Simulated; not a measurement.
# BaHfO3: results and run times by method

The system is a periodic cell of composition BaHfO3. A run at the HSE06 level (40 atoms, 1×1×1 k mesh) needed 1.7 min, on 7 threads of an Arm Neoverse V2. Every run below took under five minutes.

Cell: 40 atoms, edges of 8.314 Å, angles of 90°, 14.37 Å³ per atom. Single point with forces, populations and analysis of states, run with an electronic-structure code. Settings: plane waves to 420 eV with PAW; a 1×1×1 k mesh; no spin polarisation. HSE06 took 1.7 min on 7 threads of an Arm Neoverse V2. Result: gap 5.06 eV, largest force 0.031 eV/Å.

Starting cell: 40 atoms, edges of 8.311 Å, angles of 90°, 14.35 Å³ per atom. Relaxation of the atoms and part of the cell, run with an electronic-structure code. Further output: populations. Settings: plane waves to 420 eV with PAW; a 1×1×1 shifted k mesh; no spin polarisation; symmetry off. PBEsol took 23 s on 7 threads of an Arm Neoverse V2. Result: relaxed volume 14.37 Å³/atom, gap 4.42 eV.

The HSE06 run was launched with `dft run in.yaml --threads 7 --pin off --max-ram 13300MiB --runs-dir r --events-out ev --progress --plain`.

Each time is the wall time of a single run on a shared host, where other jobs can slow it. The times of the program are those of a development build of December 2026. Gaps are read on the k mesh, which can miss the band edges. The 1×1×1 mesh is coarse, and a denser one would cost more. The results hold for the settings shown, and need not be converged.
